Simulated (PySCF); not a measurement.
What CAM-B3LYP and PBE0 cost for C5H5FN2

C5H5FN2 (SMILES Nc1cncc(F)c1) has 13 atoms, and is taken here as neutral and with spin multiplicity 1. An NMR calculation at the PBE0/pcSseg-1 level (161 basis functions) finished in 32 s in PySCF, on 1 thread of an Arm Neoverse N1. Every run below took under a minute.

Neighbour distances include: C–F 1.37 Å, C–N 1.30 to 1.37 Å, C–C 1.37 to 1.45 Å, N–H 1.02 to 1.11 Å. TDDFT calculation with polarisability, run with PySCF 2.14.0 (with in-house routines). Settings: def2-SVPD (203 functions); density fitting. CAM-B3LYP (5 singlets and 2 triplets) took 58 s on 1 thread of an Arm Neoverse N1. Result: lowest singlet excitation 4.56 eV, HOMO–LUMO gap 7.87 eV.

The geometry is the same as above. NMR calculation with field gradients, computed with PySCF 2.14.0 (with in-house routines). Settings: pcSseg-1 (161 functions); density fitting. PBE0 took 32 s on 1 thread of an Arm Neoverse N1. Result: mean C shielding 43.9 ppm, mean H shielding 24.87 ppm, HOMO–LUMO gap 5.63 eV.

Each time is the wall time of a single run on a shared host, where other jobs can slow it. Results belong to these settings; their convergence is not shown here.
